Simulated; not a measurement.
The cost of calculations on La3BiSe3

The system is a crystal of composition La3BiSe3. A run at the r²SCAN level (7 atoms, 8×8×4 k mesh) finished in 67 s, on 1 thread of an Intel Xeon 6975P-C (Granite Rapids). Every run below took under five minutes.

Cell: 7 atoms, space group P4/mmm, edges of 4.076, 4.077 and 13.306 Å, angles of 90°, 31.58 Å³ per atom. Single points with forces and stress, run with an electronic-structure code. Settings: no spin polarisation. Hardware for each run: 1 thread of an Intel Xeon 6975P-C (Granite Rapids).

Method  Basis        k mesh  Gap (eV)  Pressure (GPa)  Largest force (eV/Å)  Wall time
PBE     PAW, 420 eV  6×6×2   none      0.0             0.070                 15 s
r²SCAN  PAW, 500 eV  8×8×4   none      −0.2            0.120                 67 s

No ratio is drawn from the two times, since the runs differ in settings.

The r²SCAN run was launched with:
    dft run input.yaml --threads 1 --pin off --max-ram 2560MiB --backend cpu --events-out ev --progress --plain --runs-dir out

Times are wall-clock times, each measured once on a host shared with other jobs, which makes it rough. The program was a development build of December 2026, and later builds may differ in speed. Results belong to these settings; their convergence is not shown here.
